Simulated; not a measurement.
# What HF and r²SCAN cost for CH9B4N3

CH9B4N3 (SMILES B1NB[N+]2(BN1)[BH2-]C2) has 17 atoms, and is taken here as neutral and with spin multiplicity 1. A run at the r²SCAN-D4/def2-SVP level (157 basis functions) finished in 2.4 s, on 4 threads of an Arm Neoverse V1.

Neighbour distances include: C–N 1.47 Å, B–N 1.41 to 1.74 Å, B–C 1.55 Å, N–H 1.01 Å. Single points, computed with an electronic-structure code. Hardware for each run: 4 threads of an Arm Neoverse V1.
- r²SCAN-D4 (def2-SVP, 157 functions; no search from other starts): 2.4 s; energy −306.97543 hartree
- HF (STO-3G, 49 functions): 0.24 s; energy −301.65770 hartree

No cost ratio is given, since the runs differ in settings.

The r²SCAN-D4/def2-SVP run was launched with `dft run input.yaml --threads 4 --pin off --max-ram 7830MiB --events-out events.jsonl --progress --plain --runs-dir runs`.

Each time is the wall time of a single run on a host shared with other jobs, which makes it rough. The program was a development build of December 2026, and later builds may differ in speed. Unless noted, its times include a search for a lower state from other starts. The results hold for the settings shown, and need not be converged.
